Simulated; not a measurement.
# How long does HSE06 take for Ga12P12H?

The system is a supercell of composition Ga12P12H. A run at the HSE06 level (25 atoms, 1×1×1 shifted k mesh) needed 12 s, on one NVIDIA H100 GPU and 4 threads of an AMD EPYC 7R13 (Zen 3).

Cell: 25 atoms, edges of 7.691, 7.691 and 11.537 Å, angles of 60°, 19.30 Å³ per atom. Single points with forces, populations and analysis of states, run with an electronic-structure code. Settings: a 1×1×1 shifted k mesh; spin-polarised; symmetry off.

| Method | Basis | Gap (eV) | Largest force (eV/Å) | Net moment (μB) | Wall time | Hardware |
| --- | --- | --- | --- | --- | --- | --- |
| r²SCAN | PAW, 500 eV | 0.84 | 0.321 | 1.00 | 37 s | 4 threads, AMD EPYC 7R13 (Zen 3) |
| HSE06 | PAW, 420 eV | – | 0.250 | – | 12 s | 1 × NVIDIA H100 + 4 threads, AMD EPYC 7R13 (Zen 3) |

No ratio is drawn from the two times, since the runs differ in hardware and settings. At one k point in this cell, the results of HSE06 may be off.

The HSE06 run was launched with `dft run in.yaml --threads 4 --pin off --max-ram 42750MiB --runs-dir r --events-out ev --progress --plain --backend cuda --devices 0, --max-vram 37GiB`.

Each time is the wall time of a single run on a host shared with other jobs, which makes it rough. Other jobs may have used the GPU too. The program was a development build of December 2026, and later builds may differ in speed. With spin, its times can include a search for a lower state. Gaps lie between the cell's highest filled and lowest empty level on the k mesh. The 1×1×1 mesh is coarse, and a denser one would cost more. Results belong to these settings; their convergence is not shown here.
